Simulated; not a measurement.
# C5H3ClFP: results and run times by method

C5H3ClFP (SMILES Fc1ccc(Cl)pc1) has 11 atoms, and is taken here as neutral and with spin multiplicity 1. A run at the CCSD(T)/def2-SVP level (135 basis functions) needed 38 s, on 2 threads of an Arm Neoverse V2. Every run below took under a minute.

Neighbour distances include: C–Cl 1.75 Å, C–P 1.74 to 1.76 Å, C–F 1.34 Å, C–C 1.39 to 1.40 Å. Single points, run with an electronic-structure code. Each run used 2 threads of an Arm Neoverse V2.

| Method | Basis | Energy (hartree) | Correlation energy (hartree) | Wall time | Notes |
| --- | --- | --- | --- | --- | --- |
| MP2 | def2-TZVPP (312 functions) | −1092.23013 | −1.36064 | 17 s | 16 frozen orbitals |
| CCSD(T) | def2-SVP (135 functions) | −1091.41827 | −1.16262 | 38 s | 16 frozen orbitals |

No cost ratio is given, since the runs differ in settings.

Another geometry was used too. Neighbour distances include: C–Cl 1.73 Å, C–P 1.73 to 1.75 Å, C–F 1.35 Å, C–C 1.38 to 1.39 Å. Single point, computed with an electronic-structure code. Settings: def2-SVP (135 functions); no search from other starts. r²SCAN-D4 took 3.9 s on 2 threads of an Arm Neoverse V2. Result: energy −1093.04396 hartree, HOMO–LUMO gap 3.68 eV.

The CCSD(T)/def2-SVP run was launched with `dft run input.yaml --threads 2 --pin off --max-ram 5220MiB --events-out events.jsonl --progress --plain --runs-dir runs`.

Each time is the wall time of a single run on a shared host, where other jobs can slow it. The times of the program are those of a development build of December 2026. Unless noted, its times include a search for a lower state from other starts. Results belong to these settings; their convergence is not shown here.
